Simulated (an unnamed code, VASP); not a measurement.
# Timings for Ba2CuS2Br2: r²SCAN

The system is a crystal of composition Ba2CuS2Br2. A run at the r²SCAN level (7 atoms, 6×6×6 k mesh) took 85 s in the unnamed code, on 2 threads of an Intel Xeon at 2.5 GHz (Skylake/Cascade Lake).

Cell: 7 atoms, space group I4/mmm, edges of 4.694, 4.694 and 9.576 Å, angles of 104.2°, 104.2° and 90°, 28.28 Å³ per atom. Single point with forces, stress, Bader charges and fields on a grid, run with the unnamed code. Settings: plane waves to 500 eV with PAW; a 6×6×6 k mesh; no spin polarisation. r²SCAN took 85 s on 2 threads of an Intel Xeon at 2.5 GHz (Skylake/Cascade Lake). Result: no gap, pressure −0.9 GPa, largest force 0.061 eV/Å.

Another cell: 7 atoms, space group I4/mmm, edges of 9.576 Å, angles of 151.6°, 151.6° and 40.6°, 28.28 Å³ per atom. Single point with forces, stress and fields on a grid, computed with VASP 6.6.1. Settings: plane waves to 520 eV with PAW (Ba_sv, Br, Cu_pv, S); an 8×8×8 k mesh; no spin polarisation; RPBE. Result: no gap, pressure 2.0 GPa, largest force 0.143 eV/Å.

A busy host probably lengthened the run of RPBE.

The r²SCAN run was launched with `dft run input.yaml --threads 2 --pin off --max-ram 4096MiB --backend cpu --events-out ev --progress --plain --runs-dir out`.

Times are wall-clock times, each measured once on a shared host, where other jobs can slow it. The times of the unnamed code are those of a development build of December 2026. The results hold for the settings shown, and need not be converged.
